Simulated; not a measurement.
# The cost of calculations on ReO3

ReO3 has 4 atoms, and is taken here with a charge of −1 and with spin multiplicity 3, which need not be its ground state. A run at the PBE0-D4/def2-TZVPD level (163 basis functions) finished in 9.0 s, on 4 threads of an Arm Neoverse V1. Every run below took under ten seconds.

Neighbour distances: Re–O 1.69 to 1.91 Å, O–O 1.44 Å. Single points, computed with an electronic-structure code. Settings: def2-TZVPD (163 functions); unrestricted; no search from other starts; core potential. Hardware for each run: 4 threads of an Arm Neoverse V1.
- PBE-D4 (started from an earlier run): 2.8 s; energy −303.89423 hartree
- r²SCAN-D4 (started from an earlier run): 8.5 s; energy −303.99154 hartree
- PBE0-D4: 9.0 s; energy −303.79834 hartree

No ratio to PBE-D4 is drawn for r²SCAN-D4 or PBE0-D4, because of different settings or a start from an earlier run. The highest filled level lies above zero in at least one run, where the extra charge is then held only by the finite basis.

The PBE0-D4 run was launched with `dft run in.yaml --threads 4 --pin off --events-out ev --progress --plain --max-ram 3916MiB`.

Times are wall-clock times, each measured once on a shared host, where other jobs can slow it. The times of the program are those of a development build of December 2026. Results belong to these settings; their convergence is not shown here.
